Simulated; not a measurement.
# Timings for C14H10: PBE, B3LYP and more

C14H10 has 24 atoms, and is taken here with a charge of +1 and with spin multiplicity 2. A run at the B3LYP/def2-TZVP level (494 basis functions) needed 36 s, on 4 threads of an Intel Xeon Platinum 8488C (Sapphire Rapids).

Neighbour distances: C–C 1.39 to 1.44 Å, C–H 1.09 Å. Single points, computed with an electronic-structure code. Settings: def2-TZVP (494 functions); unrestricted. Each one ran with 4 threads of an Intel Xeon Platinum 8488C (Sapphire Rapids).

| Method | Energy (hartree) | Wall time |
| --- | --- | --- |
| LDA | −534.50087 | 15 s |
| PBE | −538.75958 | 22 s |
| r²SCAN | −539.14786 | 36 s |
| HF | −535.95217 | 11 min |
| B3LYP | −539.46148 | 36 s |
| PBE0 | −538.80529 | 50 s |
| ωB97X-V | −539.29136 | 1.9 min |

No ratio to PBE is drawn for the higher levels, because of searches for a lower state. ⟨S²⟩ of the unrestricted determinant reaches 1.32, against 0.75 for a pure spin state.

The B3LYP run was launched with `dft run input.yaml --threads 4 --pin off --max-ram 10240MiB --backend cpu --events-out ev --progress --plain --runs-dir out`.

Times are wall-clock times, each measured once on a host shared with other jobs, which makes it rough. The program was a development build of December 2026, and later builds may differ in speed. Unless noted, its times include a search for a lower state from other starts. Results belong to these settings; their convergence is not shown here.
